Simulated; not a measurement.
Timings for C2H5NaSi: HF and r²SCAN

C2H5NaSi has 9 atoms, and is taken here as neutral and with spin multiplicity 1. A run at the r²SCAN-D4/def2-SVP level (86 basis functions) took 1.8 s, on 2 threads of an Arm Neoverse V1.

Neighbour distances include: Na–Si 2.70 Å, Si–C 1.76 Å, C–C 1.50 Å, Si–H 1.49 Å. Single points, computed with an electronic-structure code. Each run used 2 threads of an Arm Neoverse V1.

Method     Basis                    Energy (hartree)  Wall time  Notes
r²SCAN-D4  def2-SVP (86 functions)  −530.63638        1.8 s      no search from other starts
HF         STO-3G (33 functions)    −523.04848        0.12 s

No ratio is drawn from the two times, since the runs differ in settings.

The r²SCAN-D4/def2-SVP run was launched with:
    dft run input.yaml --threads 2 --pin off --max-ram 4350MiB --events-out events.jsonl --progress --plain --runs-dir runs

Times are wall-clock times, each measured once on a host shared with other jobs, which makes it rough. The program was a development build of December 2026, and later builds may differ in speed. Unless noted, its times include a search for a lower state from other starts. The results hold for the settings shown, and need not be converged.
